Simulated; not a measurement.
# Timings for Mo3Al8: PBE and r²SCAN

The system is a crystal of composition Mo3Al8. A relaxation of cell and atoms at the r²SCAN level (11 atoms, 12×12×4 k mesh) took 2.0 min, on 4 threads of an Arm Neoverse V2. Every run below took under five minutes.

Starting cell: 11 atoms, space group C2/m, edges of 4.931, 4.931 and 10.025 Å, angles of 100.1°, 100.1° and 43.2°, 14.90 Å³ per atom. Relaxations of cell and atoms, computed with an electronic-structure code. Settings: a 12×12×4 k mesh; no spin polarisation.

| Method | Basis | Relaxed volume (Å³/atom) | Gap (eV) | Wall time | Hardware |
| --- | --- | --- | --- | --- | --- |
| PBE | PAW, 420 eV | 15.18 | none | 89 s | 4 threads, Arm Neoverse V1 |
| r²SCAN | PAW, 500 eV | 14.91 | none | 2.0 min | 4 threads, Arm Neoverse V2 |

No cost ratio is given, since the runs differ in hardware and settings.

The r²SCAN run was launched with `dft run input.yaml --threads 4 --pin off --max-ram 8192MiB --backend cpu --events-out ev --progress --plain --runs-dir out`.

Each time is the wall time of a single run on a shared host, where other jobs can slow it. The times of the program are those of a development build of December 2026. Results belong to these settings; their convergence is not shown here.
